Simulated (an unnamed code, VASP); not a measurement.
# TlAlO2: PBEsol and r²SCAN

The system is a crystal of composition TlAlO2. A relaxation of cell and atoms at the r²SCAN+rVV10 level (8 atoms, 12×12×2 k mesh) finished in 35 s in the unnamed code, on 4 threads of an Arm Neoverse V1.

Starting cell: 8 atoms, space group P6_3/mmc, edges of 2.920, 2.920 and 13.475 Å, angles of 90°, 90° and 120°, 12.43 Å³ per atom. Relaxation of cell and atoms, computed with the unnamed code. Further output: fields on a grid. Settings: plane waves to 500 eV with PAW; a 12×12×2 k mesh; no spin polarisation. r²SCAN+rVV10 took 35 s on 4 threads of an Arm Neoverse V1. Result: relaxed volume 12.34 Å³/atom, no gap.

The cell is the same as at the start above. Single point with forces, stress and fields on a grid, run with VASP 6.6.1. Settings: plane waves to 600 eV with PAW (Al, O, Tl_d); a 9×9×2 k mesh; no spin polarisation; PBEsol. Result: no gap, pressure −0.1 GPa.

The r²SCAN+rVV10 run was launched with `dft run input.yaml --threads 4 --pin off --max-ram 4608MiB --backend cpu --events-out ev --progress --plain --runs-dir out`.

Each time is the wall time of a single run on a shared host, where other jobs can slow it. The unnamed code was a development build of December 2026, and later builds may differ in speed. The results hold for the settings shown, and need not be converged.
